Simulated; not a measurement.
# Timings for TiIn3: PBE and r²SCAN

The system is a crystal of composition TiIn3. A relaxation of cell and atoms at the r²SCAN level (4 atoms, 10×10×10 k mesh) finished in 84 s, on 1 thread of an Intel Xeon Platinum 8375C (Ice Lake). Every run below took under five minutes.

Starting cell: 4 atoms, space group Pm-3m, edges of 4.273 Å, angles of 90°, 19.50 Å³ per atom. Relaxation of cell and atoms, run with an electronic-structure code. Settings: plane waves to 500 eV with PAW; a 10×10×10 k mesh; no spin polarisation. r²SCAN took 84 s on 1 thread of an Intel Xeon Platinum 8375C (Ice Lake). Result: relaxed volume 21.10 Å³/atom, no gap.

Starting cell: 4 atoms, space group Pm-3m, edges of 4.400 Å, angles of 90°, 21.30 Å³ per atom. Relaxation of cell and atoms, computed with an electronic-structure code. Settings: plane waves to 420 eV with PAW; a 10×10×10 k mesh; no spin polarisation. PBE took 41 s on 1 thread of an Arm Neoverse V1. Result: relaxed volume 21.78 Å³/atom, no gap.

The r²SCAN run was launched with `dft run input.yaml --threads 1 --pin off --max-ram 2560MiB --backend cpu --events-out ev --progress --plain --runs-dir out`.

Times are wall-clock times, each measured once on a shared host, where other jobs can slow it. The times of the program are those of a development build of December 2026. Results belong to these settings; their convergence is not shown here.
